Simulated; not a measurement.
# The cost of calculations on LiB2NH2

LiB2NH2 has 6 atoms, and is taken here as neutral and with spin multiplicity 1. A run at the CCSD(T)/def2-TZVPP level (140 basis functions) took 24 s, on 1 thread of an Intel Xeon at 2.5 GHz (Skylake/Cascade Lake).

Neighbour distances include: B–N 1.41 to 1.43 Å, B–B 1.56 Å, Li–N 1.76 Å, Li–B 2.21 Å. Single points, run with an electronic-structure code. Each one ran with 1 thread of an Intel Xeon at 2.5 GHz (Skylake/Cascade Lake).

| Method | Basis | Energy (hartree) | Correlation energy (hartree) | HOMO–LUMO gap (eV) | Dipole (D) | Wall time | Notes |
| --- | --- | --- | --- | --- | --- | --- | --- |
| PBE0 | def2-TZVPD (146 functions) | −113.07206 | – | 4.14 | 6.54 | 8.4 s | also forces |
| CCSD(T) | def2-TZVPP (140 functions) | −112.96453 | −0.48182 | – | – | 24 s | 3 frozen orbitals |

No cost ratio is given, since the runs differ in settings.

The CCSD(T)/def2-TZVPP run was launched with `dft run input.yaml --threads 1 --pin off --max-ram 2610MiB --events-out events.jsonl --progress --plain --runs-dir runs`.

Each time is the wall time of a single run on a host shared with other jobs, which makes it rough. The program was a development build of December 2026, and later builds may differ in speed. Unless noted, its times include a search for a lower state from other starts. Results belong to these settings; their convergence is not shown here.
